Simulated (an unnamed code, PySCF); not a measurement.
# C5H5F3O at 3 levels of theory: results, times and hardware

C5H5F3O (SMILES FC(F)C1OC=CC1F) has 14 atoms, and is taken here as neutral and with spin multiplicity 1. An NMR calculation at the PBE0/pcSseg-1 level (178 basis functions) took 27 s in PySCF, on 1 thread of an Arm Neoverse V2.

Neighbour distances: C–F 1.35 to 1.39 Å, C–O 1.36 to 1.42 Å, C–C 1.33 to 1.55 Å, C–H 1.07 to 1.10 Å. NMR calculations, run with PySCF 2.14.0 (with in-house routines). Settings: density fitting. Hardware for each run: 1 thread of an Arm Neoverse V2.

| Method | Basis | Mean C shielding (ppm) | Mean H shielding (ppm) | HOMO–LUMO gap (eV) | Wall time | Notes |
| --- | --- | --- | --- | --- | --- | --- |
| BP86 | 3-21G (91 functions) | 104.8 | 27.16 | 4.98 | 6.4 s | continuum solvent, chloroform |
| PBE0 | pcSseg-1 (178 functions) | 72.8 | 25.88 | 7.13 | 27 s | also field gradients and fields on a grid |

No cost ratio is given, since the runs differ in settings.

Another geometry was used too. Neighbour distances: C–F 1.35 to 1.38 Å, C–O 1.35 to 1.42 Å, C–C 1.33 to 1.55 Å, C–H 1.07 to 1.10 Å. Single point, computed with the unnamed code. Settings: def2-SVP (151 functions); no search from other starts. r²SCAN-D4 result: energy −567.54794 hartree.

The r²SCAN-D4/def2-SVP run was launched with `dft run input.yaml --threads 4 --pin off --max-ram 7830MiB --events-out events.jsonl --progress --plain --runs-dir runs`.

Each time is the wall time of a single run on a host shared with other jobs, which makes it rough. Results belong to these settings; their convergence is not shown here.
